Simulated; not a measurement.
# C2H4K: results and run times by method

C2H4K (SMILES C=C.[K+]) has 7 atoms, and is taken here with a charge of +1 and with spin multiplicity 1. A run at the CCSD(T)/def2-TZVPPD level (178 basis functions) finished in 51 s, on 2 threads of an Arm Neoverse N1. Every run below took under a minute.

Neighbour distances: C–C 1.33 Å, C–H 1.09 Å. No bond of normal length joins K and C2H4, which come within 3.60 Å. Single points, computed with an electronic-structure code. Hardware for each run: 2 threads of an Arm Neoverse N1.

| Method | Basis | Energy (hartree) | Correlation energy (hartree) | HOMO–LUMO gap (eV) | Wall time | Notes |
| --- | --- | --- | --- | --- | --- | --- |
| PBE-D4 | def2-TZVPPD (178 functions) | −678.04820 | – | – | 3.4 s |  |
| revPBE-D4 | def2-TZVPPD (178 functions) | −678.26879 | – | – | 4.1 s |  |
| B97M-V | def2-TZVPPD (178 functions) | −678.22680 | – | – | 19 s |  |
| r²SCAN-D4 | def2-TZVPPD (178 functions) | −678.29117 | – | – | 7.5 s |  |
| HF | STO-3G (27 functions) | −670.09934 | – | – | 0.15 s |  |
| HSE06-D4 | def2-TZVPPD (178 functions) | −678.09619 | – | – | 4.8 s |  |
| PBE0-D4 | def2-TZVPPD (178 functions) | −678.10970 | – | 6.91 | 4.3 s |  |
| ωB97M-V | def2-TZVPPD (178 functions) | −678.30598 | – | – | 16 s |  |
| B2PLYP | def2-TZVPPD (178 functions) | −678.15508 | – | – | 8.5 s | 7 frozen orbitals |
| MP2 | def2-QZVPPD (328 functions) | −677.65472 | −0.55521 | – | 23 s | 7 frozen orbitals |
| CCSD(T) | def2-TZVPPD (178 functions) | −677.62442 | −0.53974 | – | 51 s | 7 frozen orbitals |

On like hardware and at like settings, ωB97M-V/def2-TZVPPD took about 4.8 times as long as PBE-D4/def2-TZVPPD, B2PLYP/def2-TZVPPD about 2.5 times and CCSD(T)/def2-TZVPPD about 15 times. No ratio to PBE-D4/def2-TZVPPD is drawn for MP2/def2-QZVPPD, since the runs differ in settings.

The CCSD(T)/def2-TZVPPD run was launched with `dft run in.yaml --threads 2 --pin off --events-out ev --progress --plain --max-ram 5222MiB`.

Times are wall-clock times, each measured once on a shared host, where other jobs can slow it. The times of the program are those of a development build of December 2026. Unless noted, its times include a search for a lower state from other starts. The results hold for the settings shown, and need not be converged.
